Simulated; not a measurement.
# What r²SCAN and CCSD(T) cost for CH7BN

CH7BN (SMILES [BH3-]CN) has 10 atoms, and is taken here with a charge of −1 and with spin multiplicity 1. A run at the CCSD(T)/def2-SVPD level (116 basis functions) finished in 8.1 s, on 2 threads of an Arm Neoverse V2. Every run below took under ten seconds.

Neighbour distances include: C–N 1.49 Å, B–C 1.63 Å, N–H 1.02 Å, C–H 1.11 Å. Single points, computed with an electronic-structure code. Each run used 2 threads of an Arm Neoverse V2.

| Method | Basis | Energy (hartree) | Correlation energy (hartree) | Wall time | Notes |
| --- | --- | --- | --- | --- | --- |
| MP2 | def2-TZVPPD (230 functions) | −121.64705 | −0.55396 | 3.3 s | 3 frozen orbitals |
| CCSD(T) | def2-SVPD (116 functions) | −121.49581 | −0.53253 | 8.1 s | 3 frozen orbitals |

No cost ratio is given, since the runs differ in settings.

Another geometry was used too. Neighbour distances include: C–N 1.49 Å, B–C 1.65 Å, N–H 1.02 Å, C–H 1.10 Å. Single point, run with an electronic-structure code. Settings: def2-SVPD (116 functions); no search from other starts. r²SCAN-D4 took 1.6 s on 2 threads of an Arm Neoverse V2. Result: energy −121.76195 hartree.

The CCSD(T)/def2-SVPD run was launched with `dft run input.yaml --threads 2 --pin off --max-ram 4350MiB --events-out events.jsonl --progress --plain --runs-dir runs`.

Each time is the wall time of a single run on a shared host, where other jobs can slow it. The program was a development build of December 2026, and later builds may differ in speed. Unless noted, its times include a search for a lower state from other starts. Results belong to these settings; their convergence is not shown here.
